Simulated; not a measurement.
# Si11N16 at 4 levels of theory: results, times and hardware

The system is a supercell of composition Si11N16 with a charge of −3 per cell. A run at the HSE06 level (27 atoms, 1×1×1 shifted k mesh) needed 10 s, on one NVIDIA H100 GPU and 2 threads of an AMD EPYC 7R13 (Zen 3).

Cell: 27 atoms, edges of 7.663, 7.663 and 5.852 Å, angles of 90°, 90° and 120°, 11.02 Å³ per atom. Single points with forces, run with an electronic-structure code. Settings: a 1×1×1 shifted k mesh; spin-polarised; total moment held. Hardware for each run: one NVIDIA H100 GPU and 2 threads of an AMD EPYC 7R13 (Zen 3).

| Method | Basis | Gap (eV) | Largest force (eV/Å) | Net moment (μB) | Wall time |
| --- | --- | --- | --- | --- | --- |
| LDA | PAW (an earlier set), 420 eV | 0.55 | 0.411 | 1.00 | 2.7 s |
| PBEsol | PAW (an earlier set), 420 eV | 0.64 | 0.061 | 1.00 | 2.0 s |
| r²SCAN | PAW (an earlier set), 500 eV | 1.01 | 0.458 | 1.00 | 2.9 s |
| HSE06 | PAW (an earlier set), 420 eV | 1.97 | 0.518 | 1.00 | 10 s |

No ratio to LDA is drawn for r²SCAN or HSE06, because of different settings or searches for a lower state. The gap is 1.42 eV wider with HSE06 than with LDA. At one k point in this cell, the results of HSE06 may be off.

Times are wall-clock times, each measured once on a shared host, where other jobs can slow it. Other jobs may have used the GPU too. The times of the program are those of a development build of December 2026. With spin, its times can include a search for a lower state. Gaps lie between the cell's highest filled and lowest empty level on the k mesh. The 1×1×1 mesh is coarse, and a denser one would cost more. Results belong to these settings; their convergence is not shown here.
